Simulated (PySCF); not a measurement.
# Timings for C3H3BBr: G₀W₀@PBE0 and G₀W₀@PBE

C3H3BBr (SMILES BrB[c+]1cc1) has 8 atoms, and is taken here with a charge of +1 and with spin multiplicity 1. A run at the G₀W₀@PBE/cc-pVDZ level (98 basis functions) needed 7.8 s in PySCF, on 1 thread of an Arm Neoverse V1. Every run below took under five minutes.

Neighbour distances include: B–Br 1.84 Å, C–C 1.37 to 1.39 Å, B–C 1.56 Å, C–H 1.07 Å. Single points, run with PySCF 2.14.0. Hardware for each run: 1 thread of an Arm Neoverse V1.

| Method | Basis | HOMO–LUMO gap (eV) | Wall time |
| --- | --- | --- | --- |
| G₀W₀@PBE | cc-pVDZ (98 functions) | 7.78 | 7.8 s |
| G₀W₀@PBE0 | aug-pc-1 (155 functions) | 8.31 | 2.3 min |

No ratio is drawn from the two times, since the runs differ in settings. The GW gap is that between quasiparticle levels.

The G₀W₀@PBE/cc-pVDZ run was launched with `OMP_NUM_THREADS=1 python calc.py`.

Times are wall-clock times, each measured once on a host shared with other jobs, which makes it rough. The results hold for the settings shown, and need not be converged.
